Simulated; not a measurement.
# The cost of calculations on CH4AlMg

CH4AlMg (SMILES [CH3][AlH][Mg]) has 7 atoms, and is taken here as neutral and with spin multiplicity 2. A run at the CCSD(T)/def2-SVP level (70 basis functions) finished in 9.0 s, on 1 thread of an Arm Neoverse V1. Every run below took under a minute.

Neighbour distances: Mg–Al 2.88 Å, Al–C 1.99 Å, Al–H 1.62 Å, C–H 1.09 to 1.10 Å. Single points, run with an electronic-structure code. Settings: unrestricted. Each run used 1 thread of an Arm Neoverse V1.

| Method | Basis | Energy (hartree) | Correlation energy (hartree) | Dipole (D) | Wall time | Notes |
| --- | --- | --- | --- | --- | --- | --- |
| PBE0 | def2-TZVPD (151 functions) | −482.72721 | – | 0.92 | 12 s | also forces |
| MP2 | def2-TZVPP (161 functions) | −482.15403 | −0.43726 | – | 10 s | 7 frozen orbitals |
| CCSD(T) | def2-SVP (70 functions) | −481.79176 | −0.27496 | – | 9.0 s | 7 frozen orbitals |

No ratio to PBE0/def2-TZVPD is drawn for MP2/def2-TZVPP or CCSD(T)/def2-SVP, since the runs differ in settings.

Another geometry was used too. Neighbour distances: Mg–Al 2.63 Å, Al–C 2.04 Å, Al–H 1.75 Å, C–H 1.10 Å. Single point, run with an electronic-structure code. Settings: def2-SVP (70 functions); unrestricted; no search from other starts. r²SCAN-D4 took 4.8 s on 1 thread of an Arm Neoverse V1. Result: energy −482.69831 hartree.

The CCSD(T)/def2-SVP run was launched with `dft run input.yaml --threads 1 --pin off --max-ram 2610MiB --events-out events.jsonl --progress --plain --runs-dir runs`.

Times are wall-clock times, each measured once on a shared host, where other jobs can slow it. The program was a development build of December 2026, and later builds may differ in speed. Unless noted, its times include a search for a lower state from other starts. Results belong to these settings; their convergence is not shown here.
